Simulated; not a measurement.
# C2H2B at 6 levels of theory: results, times and hardware

C2H2B has 5 atoms, and is taken here with a charge of −1 and with spin multiplicity 1. A run at the CCSD(T)/def2-TZVPPD level (145 basis functions) needed 13 s, on 2 threads of an Arm Neoverse V2.

Neighbour distances: C–C 1.29 Å, B–C 1.41 Å, C–H 1.10 Å, B–H 1.19 Å. Single points, computed with an electronic-structure code. Settings: def2-TZVPPD (145 functions). Each one ran with 2 threads of an Arm Neoverse V2.
- PBE-D4: 1.1 s; energy −102.02960 hartree
- r²SCAN-D4: 2.2 s; energy −102.10326 hartree
- B3LYP-D4: 1.4 s; energy −102.18760 hartree
- PBE0-D4: 1.2 s; energy −102.03139 hartree, HOMO–LUMO gap 2.57 eV
- ωB97M-V: 5.5 s; energy −102.12005 hartree
- CCSD(T) (3 frozen orbitals): 13 s; energy −101.92132 hartree, correlation energy −0.46113 hartree

At the same numerical settings on the same kind of machine, r²SCAN-D4 took about 2.0 times as long as PBE-D4, ωB97M-V about 5.2 times and CCSD(T) about 12 times. The highest filled level lies above zero in at least one run, where the extra charge is then held only by the finite basis.

The CCSD(T) run was launched with `dft run in.yaml --threads 2 --pin off --events-out ev --progress --plain --max-ram 4352MiB`.

Each time is the wall time of a single run on a host shared with other jobs, which makes it rough. The program was a development build of December 2026, and later builds may differ in speed. Unless noted, its times include a search for a lower state from other starts. The results hold for the settings shown, and need not be converged.
